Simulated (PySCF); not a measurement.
# How long does PBE0 take for C4H8OSi2?

C4H8OSi2 (SMILES [SiH3]OC1=CC=C[SiH2]1) has 15 atoms, and is taken here as neutral and with spin multiplicity 1. An NMR calculation at the PBE0/pcSseg-1 level (173 basis functions) finished in 26 s in PySCF, on 1 thread of an Intel Xeon Platinum 8488C (Sapphire Rapids). Every run below took under a minute.

Neighbour distances include: Si–O 1.62 Å, Si–C 1.88 to 1.90 Å, C–O 1.34 Å, C–C 1.34 to 1.45 Å. NMR calculations, run with PySCF 2.14.0 (with in-house routines). Settings: density fitting. Hardware for each run: 1 thread of an Intel Xeon Platinum 8488C (Sapphire Rapids).

| Method | Basis | Mean C shielding (ppm) | Mean H shielding (ppm) | HOMO–LUMO gap (eV) | Wall time | Notes |
| --- | --- | --- | --- | --- | --- | --- |
| BLYP | pcSseg-1 (173 functions) | 34.5 | 26.45 | 2.87 | 30 s |  |
| PBE | 3-21G (87 functions) | 84.9 | 27.59 | 2.97 | 13 s | also field gradients and a triplet excitation |
| B3LYP | MINI (51 functions) | 106.0 | 26.28 | 4.65 | 5.5 s | continuum solvent, chloroform |
| PBE0 | pcSseg-1 (173 functions) | 41.8 | 26.31 | 4.75 | 26 s | also field gradients and a triplet excitation |

No ratio to PBE/3-21G is drawn for B3LYP/MINI or PBE0/pcSseg-1, since the runs differ in settings.

Each time is the wall time of a single run on a shared host, where other jobs can slow it. The results hold for the settings shown, and need not be converged.
